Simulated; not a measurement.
# C4H5F3OS at 3 levels of theory: results, times and hardware

C4H5F3OS (SMILES O=CCSCC(F)(F)F) has 14 atoms, and is taken here as neutral and with spin multiplicity 1. A run at the CCSD(T)/def2-SVP level (155 basis functions) needed 68 s, on 4 threads of an Arm Neoverse V1. Every run below took under five minutes.

Neighbour distances include: C–S 1.82 to 1.84 Å, C–F 1.34 to 1.35 Å, C–O 1.21 Å, C–C 1.51 to 1.52 Å. Single points, run with an electronic-structure code. Each run used 4 threads of an Arm Neoverse V1.

| Method | Basis | Energy (hartree) | Correlation energy (hartree) | Wall time | Notes |
| --- | --- | --- | --- | --- | --- |
| MP2 | def2-TZVPP (360 functions) | −927.12799 | −1.79831 | 13 s | 13 frozen orbitals |
| CCSD(T) | def2-SVP (155 functions) | −926.04048 | −1.49069 | 68 s | 13 frozen orbitals |

No ratio is drawn from the two times, since the runs differ in settings.

Another geometry was used too. Neighbour distances include: C–S 1.82 to 1.84 Å, C–F 1.34 Å, C–O 1.20 Å, C–C 1.50 to 1.52 Å. Single point, computed with an electronic-structure code. Settings: def2-SVP (155 functions); no search from other starts. r²SCAN-D4 took 2.3 s on 4 threads of an Arm Neoverse V1. Result: energy −927.57569 hartree.

The CCSD(T)/def2-SVP run was launched with `dft run input.yaml --threads 4 --pin off --max-ram 7830MiB --events-out events.jsonl --progress --plain --runs-dir runs`.

Each time is the wall time of a single run on a host shared with other jobs, which makes it rough. The times of the program are those of a development build of December 2026. Unless noted, its times include a search for a lower state from other starts. The results hold for the settings shown, and need not be converged.
